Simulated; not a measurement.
# Rh2As: results and run times by method

The system is a crystal of composition Rh2As. A relaxation of cell and atoms at the r²SCAN level (3 atoms, 14×14×14 k mesh) took 61 s, on 1 thread of an Arm Neoverse V2. Every run below took under five minutes.

Starting cell: 3 atoms, space group Fm-3m, edges of 4.057 Å, angles of 60°, 15.74 Å³ per atom. Relaxations of cell and atoms, run with an electronic-structure code. Settings: a 14×14×14 k mesh; no spin polarisation.

| Method | Basis | Relaxed volume (Å³/atom) | Gap (eV) | Wall time | Hardware |
| --- | --- | --- | --- | --- | --- |
| PBE | PAW, 420 eV | 15.73 | none | 24 s | 1 thread, Arm Neoverse V1 |
| r²SCAN | PAW, 500 eV | 15.37 | none | 61 s | 1 thread, Arm Neoverse V2 |

No ratio is drawn from the two times, since the runs differ in hardware and settings.

The r²SCAN run was launched with `dft run input.yaml --threads 1 --pin off --max-ram 2560MiB --backend cpu --events-out ev --progress --plain --runs-dir out`.

Each time is the wall time of a single run on a host shared with other jobs, which makes it rough. The times of the program are those of a development build of December 2026. Results belong to these settings; their convergence is not shown here.
